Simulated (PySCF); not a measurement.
# What ωB97X-D and PBE0 cost for C5H2FNO

C5H2FNO (SMILES C#Cc1cnc(F)o1) has 10 atoms, and is taken here as neutral and with spin multiplicity 1. A run at the PBE0/def2-SVP level (122 basis functions) needed 13 s in PySCF, on 1 thread of an Intel Xeon at 2.5 GHz. Every run below took under five minutes.

Neighbour distances include: C–F 1.31 Å, C–O 1.33 to 1.37 Å, C–N 1.28 to 1.37 Å, C–C 1.20 to 1.40 Å. NMR calculation with field gradients and fields on a grid, run with PySCF 2.14.0 (with in-house routines). Settings: pcSseg-1 (146 functions); density fitting; continuum solvent, cyclohexane. ωB97X-D took 62 s on 1 thread of an Intel Xeon at 2.5 GHz. Result: mean C shielding 62.9 ppm, mean H shielding 26.24 ppm, HOMO–LUMO gap 9.37 eV.

The geometry is the same as above. Single point, computed with PySCF 2.14.0 (with in-house routines). Settings: def2-SVP (122 functions); density fitting; continuum solvent, cyclohexane. PBE0 took 13 s on 1 thread of an Intel Xeon at 2.5 GHz. Result: energy −420.68566 hartree, HOMO–LUMO gap 5.90 eV, dipole 2.35 D.

Times are wall-clock times, each measured once on a shared host, where other jobs can slow it. Results belong to these settings; their convergence is not shown here.
